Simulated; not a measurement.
# The cost of calculations on SiH3TeO

SiH3TeO has 6 atoms, and is taken here with a charge of −1 and with spin multiplicity 1. A run at the CCSD(T)/def2-TZVPPD level (198 basis functions) needed 2.3 min, on 2 threads of an Arm Neoverse V1. Every run below took under five minutes.

Neighbour distances: Si–Te 2.41 Å, Si–O 1.68 Å, Si–H 1.50 Å, O–H 0.96 Å. Single points, run with an electronic-structure code. Settings: def2-TZVPPD (198 functions); core potential. Each one ran with 2 threads of an Arm Neoverse V1.
- PBE-D4: 2.8 s; energy −634.50030 hartree
- r²SCAN-D4: 7.0 s; energy −634.77911 hartree
- B3LYP-D4: 4.7 s; energy −634.85917 hartree
- PBE0-D4: 4.2 s; energy −634.54779 hartree, HOMO–LUMO gap 4.20 eV
- ωB97M-V: 16 s; energy −634.66034 hartree
- CCSD(T) (10 frozen orbitals): 2.3 min; energy −633.58363 hartree, correlation energy −0.86210 hartree

At the same numerical settings on the same kind of machine, r²SCAN-D4 took about 2.5 times as long as PBE-D4, ωB97M-V about 5.5 times and CCSD(T) about 48 times.

The CCSD(T) run was launched with `dft run in.yaml --threads 2 --pin off --events-out ev --progress --plain --max-ram 4352MiB`.

Each time is the wall time of a single run on a shared host, where other jobs can slow it. The times of the program are those of a development build of December 2026. Unless noted, its times include a search for a lower state from other starts. The results hold for the settings shown, and need not be converged.
